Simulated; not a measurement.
CHNaSi at 6 levels of theory: results, times and hardware

CHNaSi has 4 atoms, and is taken here as neutral and with spin multiplicity 1. A run at the CCSD(T)/def2-TZVPP level (119 basis functions) needed 11 s, on 2 threads of an Arm Neoverse N1. Every run below took under a minute.

Neighbour distances: Na–Si 2.84 Å, Si–C 1.65 Å, Na–C 2.37 Å, C–H 1.08 Å. Single points, run with an electronic-structure code. Settings: def2-TZVPP (119 functions). Hardware for each run: 2 threads of an Arm Neoverse N1.

Method     Energy (hartree)  Correlation energy (hartree)  HOMO–LUMO gap (eV)  Wall time  Notes
PBE-D4     −490.13387        –                             –                   1.8 s
r²SCAN-D4  −490.36268        –                             –                   3.8 s
B3LYP-D4   −490.48336        –                             –                   2.8 s
PBE0-D4    −490.17077        –                             3.81                2.2 s
ωB97M-V    −490.39572        –                             –                   9.0 s
CCSD(T)    −489.66291        −0.48771                      –                   11 s       7 frozen orbitals

With matching settings and hardware, r²SCAN-D4 took about 2.1 times as long as PBE-D4, ωB97M-V about 5.0 times and CCSD(T) about 6.1 times.

The CCSD(T) run was launched with:
    dft run in.yaml --threads 2 --pin off --events-out ev --progress --plain --max-ram 4352MiB

Times are wall-clock times, each measured once on a shared host, where other jobs can slow it. The times of the program are those of a development build of December 2026. Unless noted, its times include a search for a lower state from other starts. The results hold for the settings shown, and need not be converged.
